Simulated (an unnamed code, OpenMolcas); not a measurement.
The cost of calculations on C2F3N

C2F3N has 6 atoms, and is taken here with a charge of −1 and with spin multiplicity 2. A run at the PBE0/def2-TZVPD level (231 basis functions) finished in 78 s in the unnamed code, on 1 thread of an Arm Neoverse V1.

Neighbour distances: C–F 1.35 Å, C–N 1.17 Å, C–C 1.49 Å. Single point, computed with the unnamed code. Settings: def2-TZVPD (231 functions); unrestricted; no search from other starts. PBE0 took 78 s on 1 thread of an Arm Neoverse V1. Result: energy −430.17275 hartree.

Another geometry was used too. Neighbour distances: C–F 1.33 Å, C–N 1.15 Å, C–C 1.48 Å. Single point, computed with OpenMolcas 26.06. Settings: cc-pVTZ (180 functions); unrestricted; RICD fitting; TPSS. Result: energy −430.59051 hartree.

The highest filled level lies above zero in at least one run, where the extra charge is then held only by the finite basis.

The PBE0/def2-TZVPD run was launched with:
    dft run input.yaml --threads 1 --pin off --max-ram 2610MiB --events-out events.jsonl --progress --plain --runs-dir runs

Times are wall-clock times, each measured once on a shared host, where other jobs can slow it. The unnamed code was a development build of December 2026, and later builds may differ in speed. Results belong to these settings; their convergence is not shown here.
